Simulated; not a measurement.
What LDA and CCSD(T) cost for CH7NSSi2

CH7NSSi2 (SMILES C=N[SiH]([SiH3])S) has 12 atoms, and is taken here as neutral and with spin multiplicity 1. A run at the CCSD(T)/def2-TZVPP level (286 basis functions) took 4.1 min, on 4 threads of an Arm Neoverse V1. Every run below took under five minutes.

Neighbour distances include: Si–S 2.13 Å, Si–Si 2.34 Å, Si–N 1.74 Å, C–N 1.26 Å. Single points, computed with an electronic-structure code. Hardware for each run: 4 threads of an Arm Neoverse V1.

Method     Basis                       Energy (hartree)  Correlation energy (hartree)  HOMO–LUMO gap (eV)  Dipole (D)  Wall time  Notes
LDA        def2-TZVPP (286 functions)  −1069.78792       –                             3.48                –           1.8 s
BLYP-D4    def2-TZVPP (286 functions)  −1074.30713       –                             3.68                –           2.9 s
B97M-V     def2-TZVPP (286 functions)  −1074.07676       –                             4.34                –           14 s
r²SCAN-D4  def2-TZVPP (286 functions)  −1074.19779       –                             4.11                1.49        7.0 s      also forces
HSE06-D4   def2-TZVPP (286 functions)  −1073.81611       –                             5.26                –           5.0 s
PBE0-D4    def2-TZVPP (286 functions)  −1073.84270       –                             6.04                –           4.7 s
ωB97X-V    def2-TZVPP (286 functions)  −1074.15119       –                             10.67               –           11 s
PBE-QIDH   def2-TZVPP (286 functions)  −1073.56134       –                             –                   –           8.0 s      17 frozen orbitals
MP2        def2-QZVPP (534 functions)  −1072.76000       −0.84202                      –                   –           35 s       17 frozen orbitals
RPA@PBE    def2-TZVPP (286 functions)  −1073.18602       −1.37193                      –                   –           7.0 s      17 frozen orbitals
CCSD(T)    def2-TZVPP (286 functions)  −1072.77002       −0.88563                      –                   –           4.1 min    17 frozen orbitals

With matching settings and hardware, PBE-QIDH/def2-TZVPP took about 4.6 times as long as LDA/def2-TZVPP, RPA@PBE/def2-TZVPP about 4.0 times and CCSD(T)/def2-TZVPP about 140 times. No ratio to LDA/def2-TZVPP is drawn for r²SCAN-D4/def2-TZVPP or MP2/def2-QZVPP, since the runs differ in settings.

The CCSD(T)/def2-TZVPP run was launched with:
    dft run in.yaml --threads 4 --pin off --events-out ev --progress --plain --max-ram 10444MiB

Each time is the wall time of a single run on a host shared with other jobs, which makes it rough. The program was a development build of December 2026, and later builds may differ in speed. Unless noted, its times include a search for a lower state from other starts. Results belong to these settings; their convergence is not shown here.
